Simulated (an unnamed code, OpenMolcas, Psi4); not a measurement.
# BSiN2H5: results and run times by method

BSiN2H5 has 9 atoms, and is taken here with a charge of +1 and with spin multiplicity 2. A run at the CCSD(T)/cc-pVDZ level (85 basis functions) needed 64 s in the unnamed code, on 1 thread of an Arm Neoverse V1.

Neighbour distances include: Si–N 1.70 to 1.75 Å, B–Si 1.91 Å, B–N 1.39 Å, Si–H 1.48 Å. Single points, run with the unnamed code. Settings: cc-pVDZ (85 functions); unrestricted. Each run used 1 thread of an Arm Neoverse V1.

| Method | Energy (hartree) | Correlation energy (hartree) | Wall time | Notes |
| --- | --- | --- | --- | --- |
| BLYP | −426.50799 | – | 11 s |  |
| PBE | −426.23850 | – | 11 s |  |
| r²SCAN | −426.45974 | – | 24 s |  |
| HF | −425.15625 | – | 5.7 s |  |
| HSE06 | −426.26218 | – | 15 s |  |
| PBE0 | −426.27563 | – | 15 s |  |
| ωB97M-V | −426.47734 | – | 2.3 min |  |
| PBE-QIDH | −426.12306 | – | 20 s | 8 frozen orbitals |
| MP2 | −425.65003 | −0.49378 | 6.0 s | 8 frozen orbitals |
| RPA@PBE | −425.94905 | −0.83832 | 19 s | 8 frozen orbitals |
| CCSD(T) | −425.70842 | −0.55216 | 64 s | 8 frozen orbitals |

No ratio to PBE is drawn for the higher levels, because of different settings or searches for a lower state. MP2 gives 89 % of the correlation energy of CCSD(T).

The geometry is the same as above. Single points, run with Psi4 1.11. Settings: cc-pVDZ (85 functions); unrestricted.

| Method | Energy (hartree) | Correlation energy (hartree) | Hardware | Notes |
| --- | --- | --- | --- | --- |
| PBE | −426.23850 | – | 1 thread, Intel Xeon Platinum 8488C (Sapphire Rapids) | also forces |
| r²SCAN | −426.45971 | – | 1 thread, Intel Xeon Platinum 8488C (Sapphire Rapids) |  |
| HF | −425.15625 | – | 1 thread, Intel Xeon 6975P-C (Granite Rapids) | also forces |
| ωB97M-V | −426.47734 | – | 1 thread, AMD EPYC 9R45 (Zen 5) |  |
| DSD-PBEP86 | −425.97593 | – | 1 thread, Intel Xeon Platinum 8488C (Sapphire Rapids) | 8 frozen orbitals; density fitting for correlation |
| MP2 | −425.65003 | −0.49378 | 1 thread, Intel Xeon 6975P-C (Granite Rapids) | 8 frozen orbitals |
| MP3 | −425.67779 | −0.52153 | 1 thread, Intel Xeon Platinum 8488C (Sapphire Rapids) | 8 frozen orbitals |
| CCSD | −425.69009 | −0.53384 | 1 thread, Intel Xeon 6975P-C (Granite Rapids) | 8 frozen orbitals |

MP2 gives 92 % of the correlation energy of CCSD. The T1 diagnostic reaches 0.055, so coupled cluster is less dependable here than usual.

The geometry is the same as above. Single points, computed with OpenMolcas 26.06. Settings: cc-pVDZ (85 functions). Hardware for each run: 1 thread of an AMD EPYC 9B45 (Zen 5).

| Method | Energy (hartree) | Notes |
| --- | --- | --- |
| PBE | −426.23850 | unrestricted |
| r²SCAN | −426.45975 | unrestricted |
| HF | −425.15625 | unrestricted |
| PBE0 | −426.27563 | unrestricted |
| CCSD(T) | −425.70841 | 8 frozen orbitals; restricted open-shell |

The CCSD(T) (unnamed code) run was launched with `dft run input.yaml --threads 1 --pin off --max-ram 3480MiB --events-out events.jsonl --progress --plain --runs-dir runs`.

Times are wall-clock times, each measured once on a shared host, where other jobs can slow it. The times of the unnamed code are those of a development build of December 2026. Unless noted, its times include a search for a lower state from other starts. Results belong to these settings; their convergence is not shown here.
